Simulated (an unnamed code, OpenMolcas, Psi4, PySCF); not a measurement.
C2H4Cl2 at 21 levels of theory: results, times and hardware

C2H4Cl2 (SMILES CC(Cl)Cl) has 8 atoms, and is taken here as neutral and with spin multiplicity 1. A run at the CCSD(T)/def2-TZVPP level (202 basis functions) needed 77 s in the unnamed code, on 2 threads of an Arm Neoverse V2.

Neighbour distances: C–Cl 1.78 Å, C–C 1.50 Å, C–H 1.09 Å. Single points, computed with the unnamed code.

Method        Basis                       Energy (hartree)  Correlation energy (hartree)  HOMO–LUMO gap (eV)  Dipole (D)  Wall time  Hardware                                       Notes
LDA           def2-TZVPP (202 functions)  −995.36408        –                             6.12                –           1.4 s      2 threads, Arm Neoverse V2
BLYP-D4       def2-TZVPP (202 functions)  −999.04228        –                             6.13                –           2.4 s      2 threads, Arm Neoverse V2
B97M-V        def2-TZVPP (202 functions)  −998.84262        –                             6.93                –           11 s       2 threads, Arm Neoverse V2
r²SCAN-D4     def2-TZVPP (202 functions)  −998.97161        –                             6.75                2.09        6.0 s      2 threads, Arm Neoverse V2                     also forces
HF            cc-pVDZ (84 functions)      −997.07482        –                             16.21               –           1.8 s      1 thread, Intel Xeon 6975P-C (Granite Rapids)
CAM-B3LYP-D4  def2-TZVPP (202 functions)  −999.06604        –                             11.27               –           3.7 s      2 threads, Arm Neoverse V2
HSE06-D4      def2-TZVPP (202 functions)  −998.66650        –                             7.92                –           3.8 s      2 threads, Arm Neoverse V2
PBE0-D4       def2-TZVPP (202 functions)  −998.68715        –                             8.72                –           3.3 s      2 threads, Arm Neoverse V2
PBE-QIDH      def2-TZVPP (202 functions)  −998.50479        –                             –                   –           6.0 s      2 threads, Arm Neoverse V2                     12 frozen orbitals
MP2           def2-QZVPP (374 functions)  −997.93857        −0.79217                      –                   –           20 s       2 threads, Arm Neoverse V2                     12 frozen orbitals
RPA@PBE       def2-TZVPP (202 functions)  −998.28014        −1.20679                      –                   –           5.5 s      2 threads, Arm Neoverse V2                     12 frozen orbitals
CCSD(T)       def2-TZVPP (202 functions)  −997.92961        −0.81243                      –                   –           77 s       2 threads, Arm Neoverse V2                     12 frozen orbitals

With matching settings and hardware, PBE-QIDH/def2-TZVPP took about 4.3 times as long as LDA/def2-TZVPP, RPA@PBE/def2-TZVPP about 3.9 times and CCSD(T)/def2-TZVPP about 55 times. No ratio to LDA/def2-TZVPP is drawn for r²SCAN-D4/def2-TZVPP or MP2/def2-QZVPP, since the runs differ in settings.

The geometry is the same as above. Single points, run with Psi4 1.11. Settings: cc-pVDZ (84 functions).

Method      Energy (hartree)  Correlation energy (hartree)  HOMO–LUMO gap (eV)  Dipole (D)  Hardware                                             Notes
SVWN5       −995.31723        –                             6.27                2.00        1 thread, Intel Xeon Platinum 8259CL (Cascade Lake)
HF          −997.07482        –                             16.21               2.32        1 thread, Intel Xeon Platinum 8259CL (Cascade Lake)  also forces
ωB97M-V     −998.94061        –                             13.36               2.05        1 thread, AMD EPYC 7R43 (Zen 3)
DSD-PBEP86  −998.17193        –                             –                   –           1 thread, AMD EPYC 7R43 (Zen 3)                      12 frozen orbitals; density fitting for correlation
MP2         −997.63498        −0.56016                      –                   –           1 thread, Intel Xeon Platinum 8259CL (Cascade Lake)  12 frozen orbitals
MP3         −997.67618        −0.60136                      –                   –           1 thread, AMD EPYC 7R43 (Zen 3)                      12 frozen orbitals
CCSD        −997.68093        −0.60611                      –                   –           1 thread, Intel Xeon Platinum 8259CL (Cascade Lake)  12 frozen orbitals

MP2 gives 92 % of the correlation energy of CCSD.

The geometry is the same as above. Single points, computed with PySCF 2.14.0. Settings: cc-pVDZ (84 functions). Each run used 1 thread of an Intel Xeon at 2.7 GHz.

Method   Energy (hartree)  Correlation energy (hartree)  HOMO–LUMO gap (eV)  Dipole (D)  Notes
PBE      −998.54348        –                             6.34                1.98
r²SCAN   −998.92364        –                             6.90                2.14
PBE0     −998.63617        –                             8.88                2.10
B2PLYP   −998.64421        –                             –                   –           12 frozen orbitals
CCSD(T)  −997.69736        −0.62254                      –                   –           12 frozen orbitals

The geometry is the same as above. Single points, run with OpenMolcas 26.06. Settings: cc-pVDZ (84 functions). Each one ran with 1 thread of an Arm Neoverse V2.

Method   Energy (hartree)  Correlation energy (hartree)  HOMO–LUMO gap (eV)  Dipole (D)  Notes
PBE      −998.54348        –                             6.34                1.98        also forces
r²SCAN   −998.92362        –                             6.91                2.14        also forces
HF       −997.07482        –                             16.21               2.32        also forces
PBE0     −998.63617        –                             8.88                2.10        also forces
B2PLYP   −998.64421        –                             –                   –           12 frozen orbitals
MP2      −997.63498        −0.56016                      –                   –           12 frozen orbitals
CCSD(T)  −997.69736        −0.62254                      –                   –           12 frozen orbitals

MP2 gives 90 % of the correlation energy of CCSD(T).

The CCSD(T)/def2-TZVPP run was launched with:
    dft run in.yaml --threads 2 --pin off --events-out ev --progress --plain --max-ram 4352MiB

Times are wall-clock times, each measured once on a shared host, where other jobs can slow it. The unnamed code was a development build of December 2026, and later builds may differ in speed. Unless noted, its times include a search for a lower state from other starts. The results hold for the settings shown, and need not be converged.
